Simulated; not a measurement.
# CH3B2Cl: results and run times by method

CH3B2Cl has 7 atoms, and is taken here as neutral and with spin multiplicity 1. A run at the CCSD(T)/def2-TZVPP level (177 basis functions) finished in 24 s, on 2 threads of an Arm Neoverse V2. Every run below took under a minute.

Neighbour distances include: B–Cl 1.97 Å, B–C 1.44 Å, B–B 2.05 Å, C–H 1.08 Å. Single points, run with an electronic-structure code. Settings: def2-TZVPP (177 functions). Hardware for each run: 2 threads of an Arm Neoverse V2.
- PBE-D4: 1.5 s; energy −549.51483 hartree
- r²SCAN-D4: 3.2 s; energy −549.74840 hartree
- B3LYP-D4: 2.0 s; energy −549.86991 hartree
- PBE0-D4: 2.0 s; energy −549.56832 hartree, HOMO–LUMO gap 6.31 eV
- ωB97M-V: 6.0 s; energy −549.77113 hartree
- CCSD(T) (8 frozen orbitals): 24 s; energy −549.11801 hartree, correlation energy −0.61443 hartree

On like hardware and at like settings, r²SCAN-D4 took about 2.1 times as long as PBE-D4, ωB97M-V about 4.0 times and CCSD(T) about 16 times.

The CCSD(T) run was launched with `dft run in.yaml --threads 2 --pin off --events-out ev --progress --plain --max-ram 4352MiB`.

Times are wall-clock times, each measured once on a shared host, where other jobs can slow it. The times of the program are those of a development build of December 2026. Unless noted, its times include a search for a lower state from other starts. The results hold for the settings shown, and need not be converged.
